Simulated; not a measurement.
# How long does PBE0 take for C4H3F2NS?

C4H3F2NS (SMILES FC(F)c1cscn1) has 11 atoms, and is taken here as neutral and with spin multiplicity 3, which need not be its ground state. A run at the PBE0/def2-SVPD level (197 basis functions) took 11 s, on 4 threads of an Arm Neoverse V1.

Neighbour distances include: C–S 1.73 to 1.75 Å, C–F 1.36 Å, C–N 1.30 to 1.37 Å, C–C 1.37 to 1.50 Å. Single point, computed with an electronic-structure code. Settings: def2-SVPD (197 functions); unrestricted. PBE0 took 11 s on 4 threads of an Arm Neoverse V1. Result: energy −805.74235 hartree.

Another geometry was used too. Neighbour distances include: C–S 1.71 to 1.74 Å, C–F 1.36 Å, C–N 1.28 to 1.36 Å, C–C 1.37 to 1.50 Å. Single point, run with an electronic-structure code. Settings: def2-SVP (131 functions); unrestricted; no search from other starts. r²SCAN-D4 took 3.6 s on 4 threads of an Arm Neoverse V1. Result: energy −806.05279 hartree.

The PBE0/def2-SVPD run was launched with `dft run input.yaml --threads 4 --pin off --max-ram 7830MiB --events-out events.jsonl --progress --plain --runs-dir runs`.

Each time is the wall time of a single run on a host shared with other jobs, which makes it rough. The times of the program are those of a development build of December 2026. Unless noted, its times include a search for a lower state from other starts. The results hold for the settings shown, and need not be converged.
